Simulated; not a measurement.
# What PBE and r²SCAN cost for ReAu2O4

The system is a crystal of composition ReAu2O4. A run at the r²SCAN level (7 atoms, 8×8×8 k mesh) took 5.0 min, on 1 thread of an Intel Xeon at 2.5 GHz (Skylake/Cascade Lake). Every run below took under ten minutes.

Cell: 7 atoms, space group I4/mmm, edges of 6.001 Å, angles of 102.1°, 102.1° and 125.4°, 22.36 Å³ per atom. Single points with forces, stress and populations, computed with an electronic-structure code. Settings: an 8×8×8 k mesh; spin-polarised. Each one ran with 1 thread of an Intel Xeon at 2.5 GHz (Skylake/Cascade Lake).
- PBE (plane waves to 420 eV with PAW; also bands on a path, DOS, Bader charges and fields on a grid): 8.9 min; no gap, pressure 0.0 GPa, largest force 0.001 eV/Å, net moment 0.31 μB
- r²SCAN (plane waves to 500 eV with PAW): 5.0 min; no gap, pressure −2.9 GPa, largest force 0.266 eV/Å, net moment 0.29 μB

No ratio is drawn from the two times, since the runs differ in settings.

The r²SCAN run was launched with `dft run input.yaml --threads 1 --pin off --max-ram 2560MiB --backend cpu --events-out ev --progress --plain --runs-dir out`.

Each time is the wall time of a single run on a shared host, where other jobs can slow it. The program was a development build of December 2026, and later builds may differ in speed. With spin, its times can include a search for a lower state. Some runs may not have reached the lowest state. The results hold for the settings shown, and need not be converged.
